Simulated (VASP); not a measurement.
# The cost of calculations on AmOF

The system is a crystal of composition AmOF. A run at the HSE06 level (3 atoms, 6×6×6 k mesh) needed 2.2 h in VASP, with 4 MPI ranks on an Intel Xeon Platinum 8375C (Ice Lake).

Cell: 3 atoms, space group F-43m, edges of 3.959 Å, angles of 60°, 14.63 Å³ per atom. Single points with populations, run with VASP 6.6.1. Settings: a 6×6×6 k mesh; spin-polarised.
- PBE+U (plane waves to 600 eV with PAW (Am, F, O); U = 4 eV on Am): 38 s with 1 MPI rank on an Intel Xeon Platinum 8488C (Sapphire Rapids); gap 2.74 eV, pressure 4.3 GPa, net moment 6.00 μB
- HSE06 (plane waves to 640 eV with PAW (Am, F, O)): 2.2 h with 4 MPI ranks on an Intel Xeon Platinum 8375C (Ice Lake); gap 3.15 eV, pressure −0.5 GPa, net moment 6.00 μB

No ratio is drawn from the two times, since the runs differ in hardware and settings. The time of HSE06 includes a first step with PBE, which took 29 s.

Each step of the HSE06 run was launched with `mpirun -np 4 vasp_std > vasp.out`.

Times are wall-clock times, each measured once on a shared host, where other jobs can slow it. Gaps are read on the k mesh, which can miss the band edges. Some runs may not have reached the lowest state. The results hold for the settings shown, and need not be converged.
